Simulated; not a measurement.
# B27As26: results and run times by method

The system is a supercell of composition B27As26 with a charge of +2 per cell. A run at the HSE06 level (53 atoms, 1×1×1 shifted k mesh) took 2.0 min, on one NVIDIA H100 GPU and 2 threads of an AMD EPYC 7R13 (Zen 3), building on an earlier run.

Cell: 53 atoms, edges of 10.202 Å, angles of 60°, 14.17 Å³ per atom. Single points with forces, computed with an electronic-structure code. Settings: spin-polarised; total moment held. Each run used one NVIDIA H100 GPU and 2 threads of an AMD EPYC 7R13 (Zen 3).

| Method | Basis | k mesh | Gap (eV) | Largest force (eV/Å) | Net moment (μB) | Wall time | Notes |
| --- | --- | --- | --- | --- | --- | --- | --- |
| PBE | PAW (an earlier set), 420 eV | 2×2×2 shifted | 0.04 | 0.024 | 1.00 | 21 s | started from an earlier run; also populations, field gradients and analysis of states |
| r²SCAN | PAW (an earlier set), 500 eV | 2×2×2 shifted | 0.05 | 0.078 | 1.00 | 14 s |  |
| HSE06 | PAW (an earlier set), 420 eV | 1×1×1 shifted | – | 0.591 | – | 2.0 min | started from an earlier run; also populations, field gradients and analysis of states |

No ratio to PBE is drawn for r²SCAN or HSE06, since the runs differ in settings. At one k point in this cell, the results of HSE06 may be off.

Each time is the wall time of a single run on a host shared with other jobs, which makes it rough. Other jobs may have used the GPU too. The times of the program are those of a development build of December 2026. With spin, its times can include a search for a lower state. Gaps lie between the cell's highest filled and lowest empty level on the k mesh. The 1×1×1 mesh is coarse, and a denser one would cost more. The results hold for the settings shown, and need not be converged.
